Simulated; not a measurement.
# C6H6N2 at 3 levels of theory: results, times and hardware

C6H6N2 (SMILES N#CC1(C#N)CCC1) has 14 atoms, and is taken here as neutral and with spin multiplicity 1. A run at the CCSD(T)/def2-SVP level (142 basis functions) needed 59 s, on 2 threads of an Arm Neoverse V2. Every run below took under five minutes.

Neighbour distances: C–N 1.16 Å, C–C 1.46 to 1.58 Å, C–H 1.10 Å. Single points, computed with an electronic-structure code. Hardware for each run: 2 threads of an Arm Neoverse V2.
- MP2 (def2-TZVPP, 332 functions; 8 frozen orbitals): 17 s; energy −341.00794 hartree, correlation energy −1.33872 hartree
- CCSD(T) (def2-SVP, 142 functions; 8 frozen orbitals): 59 s; energy −340.48448 hartree, correlation energy −1.19755 hartree

No ratio is drawn from the two times, since the runs differ in settings.

Another geometry was used too. Neighbour distances: C–N 1.14 Å, C–C 1.44 to 1.56 Å, C–H 1.09 Å. Single point, computed with an electronic-structure code. Settings: def2-SVP (142 functions); no search from other starts. r²SCAN-D4 took 3.6 s on 2 threads of an Arm Neoverse V2. Result: energy −341.22109 hartree, HOMO–LUMO gap 7.36 eV.

The CCSD(T)/def2-SVP run was launched with `dft run input.yaml --threads 2 --pin off --max-ram 5220MiB --events-out events.jsonl --progress --plain --runs-dir runs`.

Each time is the wall time of a single run on a shared host, where other jobs can slow it. The program was a development build of December 2026, and later builds may differ in speed. Unless noted, its times include a search for a lower state from other starts. Results belong to these settings; their convergence is not shown here.
